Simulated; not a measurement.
# CHF3OSi: results and run times by method

CHF3OSi (SMILES [CH]O[Si](F)(F)F) has 7 atoms, and is taken here as neutral and with spin multiplicity 3, which need not be its ground state. A run at the r²SCAN-D4/def2-SVP level (93 basis functions) needed 9.0 s, on 1 thread of an AMD EPYC (Zen 3).

Neighbour distances: Si–F 1.57 to 1.58 Å, Si–O 1.58 Å, C–O 1.30 Å, C–H 1.07 Å. Single points, computed with an electronic-structure code. Settings: unrestricted. Each run used 1 thread of an AMD EPYC (Zen 3).

| Method | Basis | Energy (hartree) | Wall time | Notes |
| --- | --- | --- | --- | --- |
| r²SCAN-D4 | def2-SVP (93 functions) | −702.41719 | 9.0 s | no search from other starts |
| HF | STO-3G (35 functions) | −691.52922 | 1.1 s |  |

No ratio is drawn from the two times, since the runs differ in settings.

The r²SCAN-D4/def2-SVP run was launched with `dft run input.yaml --threads 1 --pin off --max-ram 2610MiB --events-out events.jsonl --progress --plain --runs-dir runs`.

Times are wall-clock times, each measured once on a shared host, where other jobs can slow it. The times of the program are those of a development build of December 2026. Unless noted, its times include a search for a lower state from other starts. The results hold for the settings shown, and need not be converged.
